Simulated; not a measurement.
# How long does CCSD(T) take for CH4OSe?

CH4OSe has 7 atoms, and is taken here with a charge of +1 and with spin multiplicity 2. A run at the CCSD(T)/def2-SVP level (80 basis functions) needed 23 s, on 1 thread of an Arm Neoverse V1. Every run below took under a minute.

Neighbour distances include: C–Se 2.15 Å, C–O 1.33 Å, Se–H 1.48 Å, O–H 0.97 Å. Single points, computed with an electronic-structure code. Settings: unrestricted. Each run used 1 thread of an Arm Neoverse V1.
- PBE0 (def2-TZVPD, 170 functions; also forces): 17 s; energy −2516.58272 hartree
- MP2 (def2-TZVPP, 166 functions; 11 frozen orbitals): 11 s; energy −2515.29496 hartree, correlation energy −0.65281 hartree
- CCSD(T) (def2-SVP, 80 functions; 11 frozen orbitals): 23 s; energy −2514.78621 hartree, correlation energy −0.58362 hartree

No ratio to PBE0/def2-TZVPD is drawn for MP2/def2-TZVPP or CCSD(T)/def2-SVP, since the runs differ in settings.

Another geometry was used too. Neighbour distances include: C–Se 2.05 Å, C–O 1.34 Å, Se–H 1.46 Å, O–H 0.97 Å. Single point, run with an electronic-structure code. Settings: def2-SVP (80 functions); unrestricted; no search from other starts. r²SCAN-D4 took 3.6 s on 1 thread of an Arm Neoverse V1. Result: energy −2516.49390 hartree.

The CCSD(T)/def2-SVP run was launched with `dft run input.yaml --threads 1 --pin off --max-ram 2610MiB --events-out events.jsonl --progress --plain --runs-dir runs`.

Times are wall-clock times, each measured once on a shared host, where other jobs can slow it. The program was a development build of December 2026, and later builds may differ in speed. Unless noted, its times include a search for a lower state from other starts. Results belong to these settings; their convergence is not shown here.
